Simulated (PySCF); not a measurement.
# Timings for C2H5ClNO4S2: KT3 and PBE0

C2H5ClNO4S2 (SMILES CCS(=O)(=O)[N-]S(=O)(=O)Cl) has 15 atoms, and is taken here with a charge of −1 and with spin multiplicity 1. An NMR calculation at the PBE0/pcSseg-1 level (216 basis functions) needed 44 s in PySCF, on 1 thread of an Intel Xeon Platinum 8488C (Sapphire Rapids). Every run below took under five minutes.

Neighbour distances include: S–Cl 2.22 Å, S–O 1.45 to 1.46 Å, N–S 1.56 to 1.64 Å, C–S 1.80 Å. NMR calculations, run with PySCF 2.14.0 (with in-house routines). Settings: pcSseg-1 (216 functions); density fitting. Each run used 1 thread of an Intel Xeon Platinum 8488C (Sapphire Rapids).

| Method | Mean C shielding (ppm) | Mean H shielding (ppm) | HOMO–LUMO gap (eV) | Wall time | Notes |
| --- | --- | --- | --- | --- | --- |
| KT3 | 153.1 | 29.32 | 3.91 | 69 s |  |
| PBE0 | 155.2 | 29.18 | 6.18 | 44 s | continuum solvent, cyclohexane |

No cost ratio is given, since the runs differ in settings.

Each time is the wall time of a single run on a shared host, where other jobs can slow it. Results belong to these settings; their convergence is not shown here.
